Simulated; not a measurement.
# C25H18O2S at 2 levels of theory: results, times and hardware

C25H18O2S (SMILES O=C([O-])c1ccccc1.c1ccc(-[s+]2c3ccccc3c3ccccc32)cc1) has 46 atoms, and is taken here as neutral and with spin multiplicity 3, which need not be its ground state. A run at the PBE0-D4/def2-TZVP level (982 basis functions) took 37 s, on one NVIDIA H100 GPU and 2 threads of an AMD EPYC 7R13 (Zen 3). Every run below took under a minute.

Neighbour distances: C–S 1.78 to 1.84 Å, C–O 1.24 to 1.28 Å, C–C 1.39 to 1.52 Å, C–H 1.09 Å. No bond of normal length joins C7H5O2 and C18H13S, which come within 2.33 Å. Single points, run with an electronic-structure code. Settings: def2-TZVP (982 functions); unrestricted; no search from other starts; density fitting. Hardware for each run: one NVIDIA H100 GPU and 2 threads of an AMD EPYC 7R13 (Zen 3).

| Method | Energy (hartree) | Wall time | Notes |
| --- | --- | --- | --- |
| PBE-D4 | −1510.93381 | 26 s | started from an earlier run |
| PBE0-D4 | −1511.01140 | 37 s |  |

No cost ratio is given, since the runs differ in settings.

The PBE0-D4 run was launched with `dft run in.yaml --threads 2 --pin off --events-out ev --progress --plain --max-ram 20480MiB --backend cuda --devices 0, --max-vram 18GiB`.

Times are wall-clock times, each measured once on a host shared with other jobs, which makes it rough. Other jobs may have used the GPU too. The times of the program are those of a development build of December 2026. The results hold for the settings shown, and need not be converged.
